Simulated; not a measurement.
# The cost of calculations on C2H3AlGe

C2H3AlGe (SMILES [C]1[CH]=[GeH][AlH]1) has 7 atoms, and is taken here as neutral and with spin multiplicity 1. A run at the r²SCAN-D4/def2-SVP level (93 basis functions) needed 1.3 s, on 2 threads of an Arm Neoverse V2. Every run below took under ten seconds.

Neighbour distances include: Al–Ge 2.43 Å, Ge–C 2.18 Å, Al–C 2.00 Å, C–C 1.26 Å. Single points, run with an electronic-structure code. Each run used 2 threads of an Arm Neoverse V2.
- r²SCAN-D4 (def2-SVP, 93 functions; no search from other starts): 1.3 s; energy −2396.86758 hartree
- HF (STO-3G, 40 functions): 0.14 s; energy −2367.16248 hartree

No ratio is drawn from the two times, since the runs differ in settings.

The r²SCAN-D4/def2-SVP run was launched with `dft run input.yaml --threads 2 --pin off --max-ram 4350MiB --events-out events.jsonl --progress --plain --runs-dir runs`.

Times are wall-clock times, each measured once on a shared host, where other jobs can slow it. The program was a development build of December 2026, and later builds may differ in speed. Unless noted, its times include a search for a lower state from other starts. Results belong to these settings; their convergence is not shown here.
